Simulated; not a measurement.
# The cost of calculations on ZnGa26P26O

The system is a supercell of composition ZnGa26P26O with a charge of −1 per cell. A run at the HSE06 level (54 atoms, 1×1×1 shifted k mesh) needed 54 s, on one NVIDIA H100 GPU and 4 threads of an AMD EPYC 7R13 (Zen 3), building on an earlier run. Every run below took under a minute.

Cell: 54 atoms, edges of 11.565 Å, angles of 60°, 20.25 Å³ per atom. Single points with forces, computed with an electronic-structure code. Settings: spin-polarised; total moment held. Each one ran with one NVIDIA H100 GPU and 4 threads of an AMD EPYC 7R13 (Zen 3).

| Method | Basis | k mesh | Gap (eV) | Largest force (eV/Å) | Net moment (μB) | Wall time | Notes |
| --- | --- | --- | --- | --- | --- | --- | --- |
| r²SCAN | PAW (an earlier set), 500 eV | 2×2×2 shifted | none | 0.103 | 1.00 | 8.3 s |  |
| HSE06 | PAW (an earlier set), 420 eV | 1×1×1 shifted | 0.61 | 0.368 | 1.00 | 54 s | started from an earlier run; also populations, field gradients and analysis of states |

No ratio is drawn from the two times, since the runs differ in settings. At one k point in this cell, the results of HSE06 may be off.

Each time is the wall time of a single run on a host shared with other jobs, which makes it rough. Other jobs may have used the GPU too. The program was a development build of December 2026, and later builds may differ in speed. With spin, its times can include a search for a lower state. Gaps lie between the cell's highest filled and lowest empty level on the k mesh. The results hold for the settings shown, and need not be converged.
